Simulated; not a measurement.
# Timings for Cu2Br4: PBE, PBE0 and more

Cu2Br4 has 6 atoms, and is taken here with a charge of +1 and with spin multiplicity 2. A run at the PBE0-D4/def2-SVP level (190 basis functions) took 46 s, on 4 threads of an Arm Neoverse V2. Every run below took under five minutes.

Neighbour distances: Cu–Br 2.25 to 2.40 Å, Cu–Cu 3.28 Å. Single points, run with an electronic-structure code. Settings: def2-SVP (190 functions); unrestricted; no search from other starts. Each one ran with 4 threads of an Arm Neoverse V2.
- PBE-D4 (started from an earlier run): 14 s; energy −13573.78402 hartree
- r²SCAN-D4 (started from an earlier run): 68 s; energy −13575.76363 hartree
- PBE0-D4: 46 s; energy −13574.11013 hartree

No ratio to PBE-D4 is drawn for r²SCAN-D4 or PBE0-D4, because of different settings or a start from an earlier run. ⟨S²⟩ of the unrestricted determinant reaches 1.37, against 0.75 for a pure spin state.

The PBE0-D4 run was launched with `dft run in.yaml --threads 4 --pin off --events-out ev --progress --plain --max-ram 4787MiB`.

Times are wall-clock times, each measured once on a shared host, where other jobs can slow it. The program was a development build of December 2026, and later builds may differ in speed. The results hold for the settings shown, and need not be converged.
